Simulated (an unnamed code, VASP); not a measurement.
# Timings for B4SbN3: PBE, HSE06 and more

The system is a crystal of composition B4SbN3. A run at the HSE06 level (8 atoms, 4×4×4 k mesh) took 15 s in the unnamed code, on 4 threads of an AMD EPYC 9R45 (Zen 5).

Cell: 8 atoms, space group P-43m, edges of 4.125 Å, angles of 90°, 8.77 Å³ per atom. Single points with forces, stress and bands on a path, computed with the unnamed code. Settings: no spin polarisation. Each one ran with 4 threads of an AMD EPYC 9R45 (Zen 5).

| Method | Basis | k mesh | Gap (eV) | Pressure (GPa) | Largest force (eV/Å) | Wall time | Notes |
| --- | --- | --- | --- | --- | --- | --- | --- |
| PBE | PAW, 420 eV | 6×6×6 | none | 2.3 | 0.472 | 1.0 s |  |
| r²SCAN | PAW, 500 eV | 6×6×6 | none | 0.0 | 0.001 | 1.2 s | also fields on a grid |
| HSE06 | PAW, 420 eV | 4×4×4 | none | −3.9 | 0.164 | 15 s |  |

No ratio to PBE is drawn for r²SCAN or HSE06, since the runs differ in settings.

Starting cell: 8 atoms, space group P-43m, edges of 4.135 Å, angles of 90°, 8.83 Å³ per atom. Relaxation of cell and atoms, computed with VASP 6.6.1. Settings: plane waves to 660 eV with PAW (B, N, Sb); a 6×6×6 k mesh; no spin polarisation; r²SCAN with 1 MPI rank on an AMD EPYC (Zen 5). Result: relaxed volume 8.80 Å³/atom, no gap.

The HSE06 run was launched with `dft run input.yaml --threads 4 --pin off --max-ram 6451MiB --backend cpu --events-out ev --progress --plain --runs-dir out`.

Each time is the wall time of a single run on a host shared with other jobs, which makes it rough. The times of the unnamed code are those of a development build of December 2026. The results hold for the settings shown, and need not be converged.
